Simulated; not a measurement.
# What r²SCAN0 and CAM-B3LYP cost for C6H18ClN3Si

C6H18ClN3Si has 29 atoms, and is taken here with a charge of −1 and with spin multiplicity 2. A run at the CAM-B3LYP/aug-cc-pVTZ level (928 basis functions) took 31 s, on one NVIDIA H100 GPU and 11 threads of an AMD EPYC 7R13 (Zen 3).

Neighbour distances: Si–Cl 2.08 Å, Si–N 1.70 to 1.71 Å, C–N 1.44 to 1.45 Å, C–H 1.09 to 1.10 Å. Single point with forces, computed with an electronic-structure code. Settings: aug-cc-pVTZ (928 functions); unrestricted. CAM-B3LYP took 31 s on one NVIDIA H100 GPU and 11 threads of an AMD EPYC 7R13 (Zen 3). Result: energy −1153.50753 hartree.

Another geometry was used too. Neighbour distances: Si–Cl 2.33 Å, Si–N 1.91 to 1.92 Å, C–N 1.61 to 1.62 Å, C–H 1.22 to 1.23 Å. The geometry need not be a minimum. Single point, run with an electronic-structure code. Settings: def2-SVP (252 functions); unrestricted. r²SCAN0-D3(BJ) took 23 s on 11 threads of an AMD EPYC 7R13 (Zen 3). Result: energy −1152.31745 hartree.

The CAM-B3LYP/aug-cc-pVTZ run was launched with `dft run in.yaml --threads 11 --pin off --events-out ev --progress --plain --max-ram 120832MiB --backend cuda --devices 0, --max-vram 75GiB`.

Times are wall-clock times, each measured once on a shared host, where other jobs can slow it. The times of the program are those of a development build of December 2026. Unless noted, its times include a search for a lower state from other starts. The results hold for the settings shown, and need not be converged.
